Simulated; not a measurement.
# The cost of calculations on CH6GeN

CH6GeN (SMILES C[N][GeH3]) has 9 atoms, and is taken here as neutral and with spin multiplicity 4, which need not be its ground state. A run at the RPA@HF/6-31G level (57 basis functions) finished in 0.45 s, on 4 threads of an Arm Neoverse V1. Every run below took under ten seconds.

Neighbour distances: Ge–N 1.86 Å, C–N 1.43 Å, Ge–H 1.53 to 1.55 Å, C–H 1.09 to 1.10 Å. Single points, run with an electronic-structure code. Hardware for each run: 4 threads of an Arm Neoverse V1.

| Method | Basis | Energy (hartree) | Correlation energy (hartree) | Dipole (D) | Wall time | Notes |
| --- | --- | --- | --- | --- | --- | --- |
| LDA | cc-pVTZ-DK (187 functions) | −2190.90806 | – | 3.64 | 5.5 s | restricted open-shell; also forces |
| RPA@HF | 6-31G (57 functions) | −2170.94991 | −0.41885 | – | 0.45 s | 11 frozen orbitals; unrestricted; density fitting |

No cost ratio is given, since the runs differ in settings.

The RPA@HF/6-31G run was launched with `dft run in.yaml --threads 4 --pin off --events-out ev --progress --plain --max-ram 10444MiB`.

Times are wall-clock times, each measured once on a host shared with other jobs, which makes it rough. The program was a development build of December 2026, and later builds may differ in speed. Unless noted, its times include a search for a lower state from other starts. The results hold for the settings shown, and need not be converged.
